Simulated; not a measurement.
# What r²SCAN and CCSD(T) cost for CH2FGaSe

CH2FGaSe (SMILES [F][Ga]1[CH2][Se]1) has 6 atoms, and is taken here as neutral and with spin multiplicity 1. A run at the CCSD(T)/def2-SVP level (102 basis functions) needed 14 s, on 2 threads of an Arm Neoverse V1. Every run below took under a minute.

Neighbour distances include: Ga–Se 2.27 Å, C–Se 2.11 Å, Ga–F 1.73 Å, Ga–C 1.92 Å. Single points, run with an electronic-structure code. Each one ran with 2 threads of an Arm Neoverse V1.
- PBE0 (def2-TZVPD, 206 functions; also forces): 13 s; energy −4464.97123 hartree, HOMO–LUMO gap 4.98 eV, dipole 1.71 D
- MP2 (def2-TZVPP, 186 functions; 20 frozen orbitals): 6.9 s; energy −4462.55543 hartree, correlation energy −0.90931 hartree
- CCSD(T) (def2-SVP, 102 functions; 20 frozen orbitals): 14 s; energy −4461.71767 hartree, correlation energy −0.79185 hartree

No ratio to PBE0/def2-TZVPD is drawn for MP2/def2-TZVPP or CCSD(T)/def2-SVP, since the runs differ in settings.

Another geometry was used too. Neighbour distances include: Ga–Se 2.32 Å, C–Se 2.20 Å, Ga–F 1.76 Å, Ga–C 2.00 Å. Single point, run with an electronic-structure code. Settings: def2-SVP (102 functions); no search from other starts. r²SCAN-D4 took 2.7 s on 2 threads of an Arm Neoverse V1. Result: energy −4464.85749 hartree.

The CCSD(T)/def2-SVP run was launched with `dft run input.yaml --threads 2 --pin off --max-ram 4350MiB --events-out events.jsonl --progress --plain --runs-dir runs`.

Times are wall-clock times, each measured once on a shared host, where other jobs can slow it. The times of the program are those of a development build of December 2026. Unless noted, its times include a search for a lower state from other starts. The results hold for the settings shown, and need not be converged.
